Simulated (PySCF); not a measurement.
# The cost of calculations on C6H10O

C6H10O (SMILES CCOC1C=CC1) has 17 atoms, and is taken here as neutral and with spin multiplicity 1. An NMR calculation at the PBE0/pcSseg-1 level (169 basis functions) took 23 s in PySCF, on 1 thread of an Arm Neoverse V2. Every run below took under a minute.

Neighbour distances: C–O 1.40 to 1.41 Å, C–C 1.33 to 1.57 Å, C–H 1.07 to 1.10 Å. NMR calculations, run with PySCF 2.14.0 (with in-house routines). Settings: density fitting. Each run used 1 thread of an Arm Neoverse V2.

| Method | Basis | Mean C shielding (ppm) | Mean H shielding (ppm) | HOMO–LUMO gap (eV) | Wall time | Notes |
| --- | --- | --- | --- | --- | --- | --- |
| BLYP | aug-cc-pVDZ (251 functions) | 108.8 | 28.44 | 4.84 | 53 s |  |
| LC-ωPBE | 6-311G** (186 functions) | 110.3 | 28.82 | 12.56 | 39 s | also field gradients |
| PBE0 | pcSseg-1 (169 functions) | 101.7 | 28.39 | 7.42 | 23 s | also field gradients |

No ratio to BLYP/aug-cc-pVDZ is drawn for LC-ωPBE/6-311G** or PBE0/pcSseg-1, since the runs differ in settings.

Times are wall-clock times, each measured once on a host shared with other jobs, which makes it rough. The results hold for the settings shown, and need not be converged.
